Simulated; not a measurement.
# What PBE and CCSD(T) cost for TaSe2

TaSe2 has 3 atoms, and is taken here as neutral and with spin multiplicity 4, which need not be its ground state. A run at the CCSD(T)/def2-TZVP level (136 basis functions) took 58 s, on 4 threads of an Arm Neoverse V1, building on an earlier run. Every run below took under a minute.

Neighbour distances: Ta–Se 2.49 Å, Se–Se 2.36 Å. Single points, run with an electronic-structure code. Settings: def2-TZVP (136 functions); unrestricted; no search from other starts; core potential; started from an earlier run. Hardware for each run: 4 threads of an Arm Neoverse V1.

| Method | Energy (hartree) | Correlation energy (hartree) | Wall time | Notes |
| --- | --- | --- | --- | --- |
| PBE-D4 | −4859.41348 | – | 3.5 s |  |
| B97M-V | −4859.20996 | – | 16 s |  |
| r²SCAN-D4 | −4860.10404 | – | 12 s |  |
| BHLYP-D4 | −4859.94717 | – | 9.0 s |  |
| PBE0-D4 | −4859.51792 | – | 8.5 s |  |
| ωB97M-V | −4859.72482 | – | 32 s |  |
| PBE-QIDH | −4858.75776 | – | 12 s | 18 frozen orbitals |
| RPA@PBE | −4857.20508 | −1.19009 | 6.0 s | 18 frozen orbitals |
| CCSD(T) | −4856.91232 | −0.82942 | 58 s | 18 frozen orbitals |

No ratio to PBE-D4 is drawn for the higher levels, because of different settings or a start from an earlier run.

The CCSD(T) run was launched with `dft run in.yaml --threads 4 --pin off --events-out ev --progress --plain --max-ram 3916MiB`.

Each time is the wall time of a single run on a host shared with other jobs, which makes it rough. The times of the program are those of a development build of December 2026. Results belong to these settings; their convergence is not shown here.
